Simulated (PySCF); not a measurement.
# C5H4F4O2: results and run times by method

C5H4F4O2 (SMILES O=C1COC1C(F)C(F)(F)F) has 15 atoms, and is taken here as neutral and with spin multiplicity 1. An NMR calculation at the PBE0/pcSseg-1 level (207 basis functions) took 35 s in PySCF, on 1 thread of an Arm Neoverse V2.

Neighbour distances: C–F 1.33 to 1.37 Å, C–O 1.19 to 1.43 Å, C–C 1.51 to 1.54 Å, C–H 1.10 Å. NMR calculations, computed with PySCF 2.14.0 (with in-house routines). Settings: density fitting. Hardware for each run: 1 thread of an Arm Neoverse V2.

| Method | Basis | Mean C shielding (ppm) | Mean H shielding (ppm) | HOMO–LUMO gap (eV) | Wall time | Notes |
| --- | --- | --- | --- | --- | --- | --- |
| PBE0 | pcSseg-1 (207 functions) | 60.2 | 25.83 | 6.75 | 35 s | continuum solvent, chloroform; also field gradients |
| ωB97X-D | pcSseg-2 (452 functions) | 57.6 | 26.23 | 10.42 | 3.1 min |  |

No cost ratio is given, since the runs differ in settings.

Each time is the wall time of a single run on a shared host, where other jobs can slow it. Results belong to these settings; their convergence is not shown here.
